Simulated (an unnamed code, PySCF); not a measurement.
# What PBE and MP2 cost for GaNH2BrCl

GaNH2BrCl (SMILES [NH2][Ga]([Cl])[Br]) has 6 atoms, and is taken here as neutral and with spin multiplicity 1. A run at the MP2/def2-SVP level (106 basis functions) finished in 35 s in PySCF, on 1 thread of an Intel Xeon at 2.7 GHz.

Neighbour distances: Ga–Br 2.27 Å, Ga–Cl 2.13 Å, Ga–N 1.79 Å, N–H 1.00 Å. Single points with forces, computed with PySCF 2.14.0. Hardware for each run: 1 thread of an Intel Xeon at 2.7 GHz.

| Method | Basis | Energy (hartree) | Correlation energy (hartree) | HOMO–LUMO gap (eV) | Dipole (D) | Wall time | Notes |
| --- | --- | --- | --- | --- | --- | --- | --- |
| BLYP | def2-SVP (106 functions) | −5014.61773 | – | 4.47 | 2.61 | 53 s |  |
| PBE | def2-TZVP (176 functions) | −5014.40973 | – | 4.54 | 2.54 | 2.6 min |  |
| HF | def2-SVP (106 functions) | −5010.17947 | – | 13.79 | 2.63 | 21 s |  |
| B3LYP | 6-31G* (108 functions) | −5014.79312 | – | 6.08 | 2.82 | 68 s | Cartesian functions |
| PBE0 | def2-SVP (106 functions) | −5013.79575 | – | 6.93 | 2.68 | 45 s |  |
| MP2 | def2-SVP (106 functions) | −5010.91806 | −0.73859 | – | – | 35 s | 24 frozen orbitals |

With matching settings and hardware, PBE0/def2-SVP took about 0.85 times as long as BLYP/def2-SVP, and MP2/def2-SVP about 0.67 times. A ratio under one can come from fewer iterations or a quieter host. No ratio to BLYP/def2-SVP is drawn for B3LYP/6-31G*, since the runs differ in settings.

The geometry is the same as above. Single points with forces, run with the unnamed code. Settings: def2-SVP (106 functions). Hardware for each run: 1 thread of an Intel Xeon at 2.5 GHz (Skylake/Cascade Lake).

| Method | Energy (hartree) | Correlation energy (hartree) | HOMO–LUMO gap (eV) | Dipole (D) | Notes |
| --- | --- | --- | --- | --- | --- |
| BLYP | −5014.61773 | – | 4.47 | 2.61 |  |
| HF | −5010.17947 | – | 13.79 | 2.63 |  |
| PBE0 | −5013.79575 | – | 6.93 | 2.68 |  |
| MP2 | −5010.91806 | −0.73859 | – | – | 24 frozen orbitals |

The MP2/def2-SVP (PySCF) run was launched with `OMP_NUM_THREADS=1 python calc.py`.

Each time is the wall time of a single run on a shared host, where other jobs can slow it. Results belong to these settings; their convergence is not shown here.
